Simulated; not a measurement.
# What PBE and RPA@PBE cost for Li3Br3

Li3Br3 has 6 atoms, and is taken here with a charge of −1 and with spin multiplicity 2. A run at the RPA@PBE/def2-TZVPD level (222 basis functions) needed 10 s, on 4 threads of an Arm Neoverse V2, building on an earlier run. Every run below took under a minute.

Neighbour distances: Li–Br 2.28 to 2.41 Å, Li–Li 3.20 Å. Single points, run with an electronic-structure code. Settings: unrestricted; no search from other starts. Hardware for each run: 4 threads of an Arm Neoverse V2.

| Method | Basis | Energy (hartree) | Correlation energy (hartree) | Wall time | Notes |
| --- | --- | --- | --- | --- | --- |
| PBE-D4 | def2-TZVPD (222 functions) | −7744.15296 | – | 6.0 s | started from an earlier run; also forces |
| r²SCAN-D4 | def2-TZVPD (222 functions) | −7745.32992 | – | 13 s | started from an earlier run |
| HF | STO-3G (69 functions) | −7656.36000 | – | 0.75 s |  |
| LC-ωPBE | def2-TZVPD (222 functions) | −7744.28683 | – | 6.5 s | started from an earlier run |
| PBE0-D4 | def2-TZVPD (222 functions) | −7744.44020 | – | 10 s | started from an earlier run |
| r²SCANh-D4 | def2-TZVPD (222 functions) | −7745.32954 | – | 16 s | started from an earlier run |
| PBE-QIDH | def2-TZVPD (222 functions) | −7743.52755 | – | 13 s | 27 frozen orbitals; started from an earlier run |
| MP2 | def2-TZVPD (222 functions) | −7740.92922 | −0.95068 | 7.5 s | 27 frozen orbitals; started from an earlier run |
| RPA@PBE | def2-TZVPD (222 functions) | −7741.41002 | −1.47852 | 10 s | 27 frozen orbitals; started from an earlier run |

No ratio to PBE-D4/def2-TZVPD is drawn for the higher levels, since the runs differ in settings.

The RPA@PBE/def2-TZVPD run was launched with `dft run in.yaml --threads 4 --pin off --events-out ev --progress --plain --max-ram 4787MiB`.

Times are wall-clock times, each measured once on a shared host, where other jobs can slow it. The program was a development build of December 2026, and later builds may differ in speed. Results belong to these settings; their convergence is not shown here.
